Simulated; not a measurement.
# How long does HSE06 take for Al49O72?

The system is a supercell of composition Al49O72. A run at the HSE06 level (121 atoms, 1×1×1 k mesh) finished in 88 s, on one NVIDIA H100 GPU and 4 threads of an AMD EPYC 7R13 (Zen 3).

Cell: 121 atoms, edges of 9.548, 9.548 and 13.014 Å, angles of 90°, 90° and 120°, 8.49 Å³ per atom. Single points with forces, populations and analysis of states, computed with an electronic-structure code. Settings: spin-polarised. Hardware for each run: one NVIDIA H100 GPU and 4 threads of an AMD EPYC 7R13 (Zen 3).
- PBE (plane waves to 420 eV with PAW; 1×1×1 shifted mesh; symmetry off): 18 s; gap 1.00 eV, largest force 0.083 eV/Å, net moment 1.00 μB
- r²SCAN (plane waves to 500 eV with PAW; 1×1×1 shifted mesh; symmetry off): 17 s; gap 1.76 eV, largest force 0.309 eV/Å, net moment 1.00 μB
- HSE06 (plane waves to 420 eV with PAW; 1×1×1 mesh): 88 s; gap 2.12 eV, largest force 0.306 eV/Å, net moment 1.00 μB

No ratio to PBE is drawn for r²SCAN or HSE06, since the runs differ in settings.

The HSE06 run was launched with `dft run in.yaml --threads 4 --pin off --max-ram 61750MiB --runs-dir r --events-out ev --progress --plain --backend cuda --devices 0, --max-vram 37GiB`.

Times are wall-clock times, each measured once on a shared host, where other jobs can slow it. Other jobs may have used the GPU too. The times of the program are those of a development build of December 2026. With spin, its times can include a search for a lower state. Gaps lie between the cell's highest filled and lowest empty level on the k mesh. The 1×1×1 mesh is coarse, and a denser one would cost more. Results belong to these settings; their convergence is not shown here.
